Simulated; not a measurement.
# How long does PBE0 take for C2H8BN?

C2H8BN has 12 atoms, and is taken here as neutral and with spin multiplicity 3, which need not be its ground state. A run at the PBE0-D4/def2-TZVP level (172 basis functions) took 7.0 s, on 4 threads of an Intel Xeon at 2.5 GHz. Every run below took under a minute.

Neighbour distances: C–N 1.46 Å, B–N 1.40 Å, C–H 1.10 to 1.11 Å, B–H 1.22 Å. Single points, computed with an electronic-structure code. Settings: def2-TZVP (172 functions); unrestricted; no search from other starts. Hardware for each run: 4 threads of an Intel Xeon at 2.5 GHz.

| Method | Energy (hartree) | Wall time | Notes |
| --- | --- | --- | --- |
| PBE-D4 | −160.29221 | 13 s | started from an earlier run |
| r²SCAN-D4 | −160.41894 | 7.5 s | started from an earlier run |
| PBE0-D4 | −160.31789 | 7.0 s |  |

No ratio to PBE-D4 is drawn for r²SCAN-D4 or PBE0-D4, because of different settings or a start from an earlier run.

The PBE0-D4 run was launched with `dft run in.yaml --threads 4 --pin off --events-out ev --progress --plain --max-ram 3916MiB`.

Times are wall-clock times, each measured once on a shared host, where other jobs can slow it. The times of the program are those of a development build of December 2026. The results hold for the settings shown, and need not be converged.
